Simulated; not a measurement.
What PBE and RPA@PBE cost for SiHOCl

SiHOCl has 4 atoms, and is taken here as neutral and with spin multiplicity 5, which need not be its ground state. A run at the RPA@PBE/cc-pVDZ level (55 basis functions) finished in 4.6 s, on 1 thread of an AMD EPYC 7R13 (Zen 3).

Neighbour distances: Si–Cl 2.06 Å, Si–O 1.65 Å, O–H 0.96 Å. Single points, run with an electronic-structure code. Settings: cc-pVDZ (55 functions); unrestricted. Each run used 1 thread of an AMD EPYC 7R13 (Zen 3).

Method   Energy (hartree)  Correlation energy (hartree)  Wall time  Notes
PBE      −824.80998        –                             2.9 s
revPBE   −825.05733        –                             3.1 s
r²SCAN   −825.13094        –                             6.5 s
HF       −823.60987        –                             4.5 s
B3LYP    −825.23743        –                             2.5 s
PBE0     −824.85957        –                             3.3 s
ωB97M-V  −825.11899        –                             12 s
B2PLYP   −824.85608        –                             4.1 s      11 frozen orbitals
RPA@PBE  −824.18729        −0.65309                      4.6 s      11 frozen orbitals

No ratio to PBE is drawn for the higher levels, because of searches for a lower state.

The RPA@PBE run was launched with:
    dft run in.yaml --threads 1 --pin off --events-out ev --progress --plain --max-ram 2560MiB --backend cpu

Times are wall-clock times, each measured once on a host shared with other jobs, which makes it rough. The program was a development build of December 2026, and later builds may differ in speed. Unless noted, its times include a search for a lower state from other starts. Results belong to these settings; their convergence is not shown here.
